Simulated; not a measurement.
# CuBHSO2F at 2 levels of theory: results, times and hardware

CuBHSO2F has 7 atoms, and is taken here as neutral and with spin multiplicity 1. A run at the r²SCAN-D4/def2-SVP level (110 basis functions) needed 2.0 s, on 2 threads of an Arm Neoverse V2. Every run below took under ten seconds.

Neighbour distances include: Cu–S 2.32 Å, Cu–O 1.89 Å, Cu–B 2.42 Å, S–O 1.69 Å. Single points, run with an electronic-structure code. Each run used 2 threads of an Arm Neoverse V2.
- r²SCAN-D4 (def2-SVP, 110 functions; no search from other starts): 2.0 s; energy −2313.81298 hartree
- HF (STO-3G, 48 functions): 1.9 s; energy −2284.30000 hartree

No ratio is drawn from the two times, since the runs differ in settings.

The r²SCAN-D4/def2-SVP run was launched with `dft run input.yaml --threads 2 --pin off --max-ram 4350MiB --events-out events.jsonl --progress --plain --runs-dir runs`.

Times are wall-clock times, each measured once on a shared host, where other jobs can slow it. The program was a development build of December 2026, and later builds may differ in speed. Unless noted, its times include a search for a lower state from other starts. Results belong to these settings; their convergence is not shown here.
